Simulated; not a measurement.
# CH4AlFN at 2 levels of theory: results, times and hardware

CH4AlFN has 8 atoms, and is taken here with a charge of +1 and with spin multiplicity 1. A run at the r²SCAN-D4/def2-SVP level (80 basis functions) finished in 1.6 s, on 2 threads of an Arm Neoverse V1. Every run below took under ten seconds.

Neighbour distances: Al–F 1.63 Å, C–N 1.31 Å, N–H 1.02 Å, C–H 1.08 Å. No bond of normal length joins CH4N and AlF, which come within 2.83 Å. Single points, run with an electronic-structure code. Each run used 2 threads of an Arm Neoverse V1.

| Method | Basis | Energy (hartree) | Wall time | Notes |
| --- | --- | --- | --- | --- |
| r²SCAN-D4 | def2-SVP (80 functions) | −436.93101 | 1.6 s | no search from other starts |
| HF | STO-3G (28 functions) | −430.27297 | 0.12 s |  |

No cost ratio is given, since the runs differ in settings.

The r²SCAN-D4/def2-SVP run was launched with `dft run input.yaml --threads 2 --pin off --max-ram 4350MiB --events-out events.jsonl --progress --plain --runs-dir runs`.

Times are wall-clock times, each measured once on a shared host, where other jobs can slow it. The times of the program are those of a development build of December 2026. Unless noted, its times include a search for a lower state from other starts. The results hold for the settings shown, and need not be converged.
